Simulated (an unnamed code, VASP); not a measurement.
# The cost of calculations on AlPO4

The system is a periodic cell of composition AlPO4. A run at the r²SCAN level (36 atoms, 3×3×3 k mesh) took 2.5 min in the unnamed code, on 1 thread of an Intel Xeon Platinum 8375C (Ice Lake).

Cell: 36 atoms, space group R-3, edges of 9.379 Å, angles of 94.6°, 22.69 Å³ per atom. Single points with forces, stress, populations and field gradients, run with the unnamed code. Settings: a 3×3×3 k mesh; no spin polarisation. Each one ran with 1 thread of an Intel Xeon Platinum 8375C (Ice Lake).

| Method | Basis | Gap (eV) | Pressure (GPa) | Largest force (eV/Å) | Wall time | Notes |
| --- | --- | --- | --- | --- | --- | --- |
| PBE | PAW, 420 eV | 5.80 | 3.5 | 0.693 | 81 s | also fields on a grid |
| r²SCAN | PAW, 500 eV | 6.55 | 0.7 | 0.218 | 2.5 min |  |

No ratio is drawn from the two times, since the runs differ in settings.

The cell is the same as above. Single point with forces, stress and field gradients, run with VASP 6.6.1. Settings: plane waves to 580 eV with PAW (Al, O, P); a 3×3×3 k mesh; no spin polarisation. r²SCAN result: gap 6.54 eV, pressure 0.0 GPa, largest force 0.020 eV/Å.

The r²SCAN (unnamed code) run was launched with `dft run input.yaml --threads 1 --pin off --max-ram 2560MiB --backend cpu --events-out ev --progress --plain --runs-dir out`.

Each time is the wall time of a single run on a host shared with other jobs, which makes it rough. The unnamed code was a development build of December 2026, and later builds may differ in speed. Gaps are read on the k mesh, which can miss the band edges. Results belong to these settings; their convergence is not shown here.
